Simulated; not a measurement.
# How long does r²SCAN take for C2H6Al2?

C2H6Al2 (SMILES C=[CH][AlH2-][AlH+]) has 10 atoms, and is taken here as neutral and with spin multiplicity 1. A run at the r²SCAN-D4/def2-SVP level (94 basis functions) finished in 5.4 s, on 1 thread of an AMD EPYC (Zen 3).

Neighbour distances include: Al–Al 2.55 Å, Al–C 2.01 Å, C–C 1.33 Å, Al–H 1.57 to 1.62 Å. Single points, computed with an electronic-structure code. Each one ran with 1 thread of an AMD EPYC (Zen 3).
- r²SCAN-D4 (def2-SVP, 94 functions; no search from other starts): 5.4 s; energy −564.24609 hartree
- HF (STO-3G, 34 functions): 0.57 s; energy −556.19046 hartree

No ratio is drawn from the two times, since the runs differ in settings.

The r²SCAN-D4/def2-SVP run was launched with `dft run input.yaml --threads 1 --pin off --max-ram 2610MiB --events-out events.jsonl --progress --plain --runs-dir runs`.

Each time is the wall time of a single run on a host shared with other jobs, which makes it rough. The program was a development build of December 2026, and later builds may differ in speed. Unless noted, its times include a search for a lower state from other starts. Results belong to these settings; their convergence is not shown here.
